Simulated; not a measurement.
ZnSiAs2 at 3 levels of theory: results, times and hardware

The system is a periodic cell of composition ZnSiAs2. A run at the HSE06 level (64 atoms, 1×1×1 k mesh) needed 15 min, on 7 threads of an Arm Neoverse V2.

Cell: 64 atoms, space group I-42d, edges of 11.171, 11.171 and 10.916 Å, angles of 90°, 21.29 Å³ per atom. Single points with forces, populations and analysis of states, run with an electronic-structure code. Settings: no spin polarisation.

Method  Basis        k mesh         Gap (eV)  Largest force (eV/Å)  Wall time  Hardware                                       Notes
PBEsol  PAW, 420 eV  1×1×1 shifted  1.54      0.083                 7.7 s      1 × NVIDIA GB300 + 8 threads, Arm Neoverse V2  symmetry off; also stress
r²SCAN  PAW, 500 eV  1×1×1 shifted  1.98      0.161                 12 s       1 × NVIDIA GB300 + 8 threads, Arm Neoverse V2  symmetry off
HSE06   PAW, 420 eV  1×1×1          1.77      0.414                 15 min     7 threads, Arm Neoverse V2
HSE06   PAW, 420 eV  1×1×1 shifted  2.42      0.300                 54 s       1 × NVIDIA GB300 + 8 threads, Arm Neoverse V2  symmetry off

No ratio to PBEsol is drawn for r²SCAN, HSE06 (CPU) or HSE06 (GPU), since the runs differ in hardware or settings. From PBEsol to HSE06 (GPU) the gap goes from 1.54 to 2.42 eV.

The HSE06 (CPU) run was launched with:
    dft run in.yaml --threads 7 --pin off --max-ram 13300MiB --runs-dir r --events-out ev --progress --plain

Each time is the wall time of a single run on a shared host, where other jobs can slow it. Other jobs may have used the GPU too. The times of the program are those of a development build of December 2026. Gaps are read on the k mesh, which can miss the band edges. Results belong to these settings; their convergence is not shown here.
